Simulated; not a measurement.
# MgH3O: results and run times by method

MgH3O has 5 atoms, and is taken here with a charge of +1 and with spin multiplicity 1. A run at the CCSD(T)/def2-TZVPP level (105 basis functions) finished in 3.7 s, on 2 threads of an Arm Neoverse V1. Every run below took under ten seconds.

Neighbour distances: Mg–O 1.70 Å, Mg–H 2.09 Å, O–H 0.95 Å, H–H 0.77 Å. Single points, computed with an electronic-structure code. Settings: def2-TZVPP (105 functions). Hardware for each run: 2 threads of an Arm Neoverse V1.

| Method | Energy (hartree) | Correlation energy (hartree) | HOMO–LUMO gap (eV) | Wall time | Notes |
| --- | --- | --- | --- | --- | --- |
| PBE-D4 | −276.65505 | – | – | 0.60 s |  |
| r²SCAN-D4 | −276.80378 | – | – | 1.4 s |  |
| B3LYP-D4 | −276.89362 | – | – | 0.75 s |  |
| PBE0-D4 | −276.67538 | – | 5.15 | 0.65 s |  |
| ωB97M-V | −276.82300 | – | – | 2.9 s |  |
| CCSD(T) | −276.48354 | −0.48199 | – | 3.7 s | 2 frozen orbitals |

On like hardware and at like settings, ωB97M-V took about 2.2 times as long as r²SCAN-D4, and CCSD(T) about 2.7 times. No ratio to r²SCAN-D4 is drawn for B3LYP-D4 or PBE0-D4, because of a very short run.

The CCSD(T) run was launched with `dft run in.yaml --threads 2 --pin off --events-out ev --progress --plain --max-ram 4352MiB`.

Each time is the wall time of a single run on a shared host, where other jobs can slow it. The times of the program are those of a development build of December 2026. Unless noted, its times include a search for a lower state from other starts. Results belong to these settings; their convergence is not shown here.
